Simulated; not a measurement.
# What r²SCAN and CCSD(T) cost for AlSnSiH4F

AlSnSiH4F (SMILES [F][AlH][Sn][SiH3]) has 8 atoms, and is taken here as neutral and with spin multiplicity 1. A run at the CCSD(T)/def2-SVP level (96 basis functions) finished in 7.5 s, on 1 thread of an Intel Xeon 6975P-C (Granite Rapids). Every run below took under ten seconds.

Neighbour distances include: Sn–Si 2.71 Å, Al–Sn 2.76 Å, Al–F 1.70 Å, Si–H 1.50 to 1.51 Å. Single points, run with an electronic-structure code. Settings: core potential. Each one ran with 1 thread of an Intel Xeon 6975P-C (Granite Rapids).
- PBE0 (def2-TZVPD, 218 functions; also forces): 8.7 s; energy −848.26216 hartree, HOMO–LUMO gap 2.87 eV, dipole 2.58 D
- MP2 (def2-TZVPP, 221 functions; 15 frozen orbitals): 7.2 s; energy −846.85555 hartree, correlation energy −0.76142 hartree
- CCSD(T) (def2-SVP, 96 functions; 15 frozen orbitals): 7.5 s; energy −846.27050 hartree, correlation energy −0.49954 hartree

No ratio to PBE0/def2-TZVPD is drawn for MP2/def2-TZVPP or CCSD(T)/def2-SVP, since the runs differ in settings.

Another geometry was used too. Neighbour distances include: Sn–Si 2.61 Å, Al–Sn 2.67 Å, Al–F 1.66 Å, Si–H 1.47 to 1.48 Å. Single point, computed with an electronic-structure code. Settings: def2-SVP (96 functions); no search from other starts; core potential. r²SCAN-D4 took 1.7 s on 1 thread of an Intel Xeon 6975P-C (Granite Rapids). Result: energy −848.24856 hartree, HOMO–LUMO gap 1.40 eV.

The CCSD(T)/def2-SVP run was launched with `dft run input.yaml --threads 1 --pin off --max-ram 2610MiB --events-out events.jsonl --progress --plain --runs-dir runs`.

Times are wall-clock times, each measured once on a host shared with other jobs, which makes it rough. The times of the program are those of a development build of December 2026. Unless noted, its times include a search for a lower state from other starts. Results belong to these settings; their convergence is not shown here.
